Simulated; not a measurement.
# How long does CCSD(T) take for C2H6FO2?

C2H6FO2 (SMILES OC([OH2+])CF) has 11 atoms, and is taken here with a charge of +1 and with spin multiplicity 1. A run at the CCSD(T)/def2-SVP level (100 basis functions) took 9.0 s, on 2 threads of an Arm Neoverse V2. Every run below took under ten seconds.

Neighbour distances include: C–F 1.38 Å, C–O 1.30 to 1.76 Å, C–C 1.50 Å, O–H 0.98 Å. Single points, run with an electronic-structure code. Each run used 2 threads of an Arm Neoverse V2.

| Method | Basis | Energy (hartree) | Correlation energy (hartree) | Wall time | Notes |
| --- | --- | --- | --- | --- | --- |
| MP2 | def2-TZVPP (239 functions) | −329.31445 | −1.06394 | 4.8 s | 5 frozen orbitals |
| CCSD(T) | def2-SVP (100 functions) | −328.74371 | −0.89387 | 9.0 s | 5 frozen orbitals |

No ratio is drawn from the two times, since the runs differ in settings.

Another geometry was used too. Neighbour distances include: C–F 1.37 Å, C–O 1.32 to 1.60 Å, C–C 1.52 Å, O–H 0.97 to 0.99 Å. Single point, computed with an electronic-structure code. Settings: def2-SVP (100 functions); no search from other starts. r²SCAN-D4 took 1.4 s on 2 threads of an Arm Neoverse V2. Result: energy −329.39143 hartree.

The CCSD(T)/def2-SVP run was launched with `dft run input.yaml --threads 2 --pin off --max-ram 4350MiB --events-out events.jsonl --progress --plain --runs-dir runs`.

Each time is the wall time of a single run on a shared host, where other jobs can slow it. The program was a development build of December 2026, and later builds may differ in speed. Unless noted, its times include a search for a lower state from other starts. Results belong to these settings; their convergence is not shown here.
